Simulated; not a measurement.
# What PBE and CCSD(T) cost for C3H8BFO2

C3H8BFO2 (SMILES CC(C)OB(O)F) has 15 atoms, and is taken here as neutral and with spin multiplicity 1. A run at the CCSD(T)/def2-TZVPP level (329 basis functions) finished in 15 s, on one NVIDIA H100 GPU and 2 threads of an AMD EPYC 7R13 (Zen 3). Every run below took under a minute.

Neighbour distances include: C–O 1.43 Å, B–F 1.34 Å, B–O 1.34 to 1.36 Å, C–C 1.51 Å. Single points, computed with an electronic-structure code. Hardware for each run: one NVIDIA H100 GPU and 2 threads of an AMD EPYC 7R13 (Zen 3).

| Method | Basis | Energy (hartree) | Correlation energy (hartree) | HOMO–LUMO gap (eV) | Dipole (D) | Wall time | Notes |
| --- | --- | --- | --- | --- | --- | --- | --- |
| PBE-D4 | def2-TZVPP (329 functions) | −394.16288 | – | 6.93 | 1.71 | 8.5 s | also forces |
| r²SCAN-D4 | def2-TZVPP (329 functions) | −394.41784 | – | 7.96 | 1.74 | 8.5 s | also forces |
| B3LYP-D4 | def2-TZVPP (329 functions) | −394.64739 | – | 8.69 | 1.78 | 8.0 s | also forces |
| PBE0-D4 | def2-TZVPP (329 functions) | −394.19035 | – | 9.30 | – | 8.0 s |  |
| ωB97X-V | def2-TZVPP (329 functions) | −394.49656 | – | 13.57 | – | 6.5 s |  |
| B2PLYP | def2-TZVPP (329 functions) | −394.33507 | – | – | – | 6.5 s | 7 frozen orbitals |
| MP2 | def2-QZVPP (639 functions) | −393.92160 | −1.43936 | – | – | 7.5 s | 7 frozen orbitals |
| CCSD(T) | def2-TZVPP (329 functions) | −393.89006 | −1.42614 | – | – | 15 s | 7 frozen orbitals |

No ratio to PBE-D4/def2-TZVPP is drawn for the higher levels, because of different settings or a GPU on a shared host.

The CCSD(T)/def2-TZVPP run was launched with `dft run in.yaml --threads 2 --pin off --events-out ev --progress --plain --max-ram 32768MiB --backend cuda --devices 0, --max-vram 18GiB`.

Each time is the wall time of a single run on a host shared with other jobs, which makes it rough. Other jobs may have used the GPU too. The program was a development build of December 2026, and later builds may differ in speed. Unless noted, its times include a search for a lower state from other starts. The results hold for the settings shown, and need not be converged.
